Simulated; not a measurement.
# What r²SCAN and CCSD(T) cost for C2H8OSiZn

C2H8OSiZn (SMILES CC[SiH2][O][ZnH]) has 13 atoms, and is taken here as neutral and with spin multiplicity 1. A run at the CCSD(T)/def2-SVP level (131 basis functions) needed 48 s, on 2 threads of an Arm Neoverse V1.

Neighbour distances include: Zn–O 1.78 Å, Si–O 1.65 Å, Si–C 1.89 Å, C–C 1.53 Å. Single points, computed with an electronic-structure code. Each one ran with 2 threads of an Arm Neoverse V1.
- MP2 (def2-TZVPP, 311 functions; 13 frozen orbitals): 15 s; energy −2223.69205 hartree, correlation energy −1.56188 hartree
- CCSD(T) (def2-SVP, 131 functions; 13 frozen orbitals): 48 s; energy −2222.60248 hartree, correlation energy −1.00441 hartree

No ratio is drawn from the two times, since the runs differ in settings.

Another geometry was used too. Neighbour distances include: Zn–O 1.74 Å, Si–O 1.60 Å, Si–C 1.92 Å, C–C 1.52 Å. Single point, run with an electronic-structure code. Settings: def2-SVP (131 functions); no search from other starts. r²SCAN-D4 took 3.9 s on 2 threads of an Arm Neoverse V1. Result: energy −2224.59466 hartree.

The CCSD(T)/def2-SVP run was launched with `dft run input.yaml --threads 2 --pin off --max-ram 4350MiB --events-out events.jsonl --progress --plain --runs-dir runs`.

Each time is the wall time of a single run on a shared host, where other jobs can slow it. The times of the program are those of a development build of December 2026. Unless noted, its times include a search for a lower state from other starts. The results hold for the settings shown, and need not be converged.
